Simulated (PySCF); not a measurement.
How long does TPSSh take for OsH4O5?

OsH4O5 has 10 atoms, and is taken here with a charge of +2 and with spin multiplicity 1. A run at the TPSSh level (122 basis functions) took 13 s in PySCF, on 2 threads of an Arm Neoverse V1, building on an earlier run. Every run below took under a minute.

Neighbour distances: Os–O 1.69 to 2.07 Å, O–H 0.99 Å. Single points with forces, computed with PySCF 2.14.0. Settings: Os def2-SVP with ECP60, O def2-SVP, H def2-SVP (122 functions); density fitting; started from an earlier run. Each one ran with 2 threads of an Arm Neoverse V1.

Method  Energy (hartree)  HOMO–LUMO gap (eV)  Wall time
BLYP    −468.10442        2.71                9.0 s
TPSS    −468.19483        2.86                14 s
HF      −465.19972        10.54               4.0 s
TPSSh   −468.09799        3.81                13 s

No ratio to BLYP is drawn for TPSS or TPSSh, because of a start from an earlier run.

The TPSSh run was launched with:
    OMP_NUM_THREADS=2 python run.py

Each time is the wall time of a single run on a shared host, where other jobs can slow it. The results hold for the settings shown, and need not be converged.
